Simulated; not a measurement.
What HF and r²SCAN cost for CH8AlN2

CH8AlN2 (SMILES C1[NH2+][AlH2-][NH2+]1) has 12 atoms, and is taken here with a charge of +1 and with spin multiplicity 1. A run at the r²SCAN-D4/def2-SVP level (100 basis functions) took 0.88 s, on 2 threads of an Intel Xeon 6975P-C (Granite Rapids).

Neighbour distances include: Al–N 2.06 Å, C–N 1.48 Å, Al–H 1.52 Å, N–H 1.02 Å. Single points, run with an electronic-structure code. Each one ran with 2 threads of an Intel Xeon 6975P-C (Granite Rapids).

Method     Basis                     Energy (hartree)  HOMO–LUMO gap (eV)  Wall time  Notes
r²SCAN-D4  def2-SVP (100 functions)  −394.35407        6.88                0.88 s     no search from other starts
HF         STO-3G (32 functions)     −388.51987        –                   0.10 s

No ratio is drawn from the two times, since the runs differ in settings.

The r²SCAN-D4/def2-SVP run was launched with:
    dft run input.yaml --threads 2 --pin off --max-ram 4350MiB --events-out events.jsonl --progress --plain --runs-dir runs

Each time is the wall time of a single run on a host shared with other jobs, which makes it rough. The program was a development build of December 2026, and later builds may differ in speed. Unless noted, its times include a search for a lower state from other starts. Results belong to these settings; their convergence is not shown here.
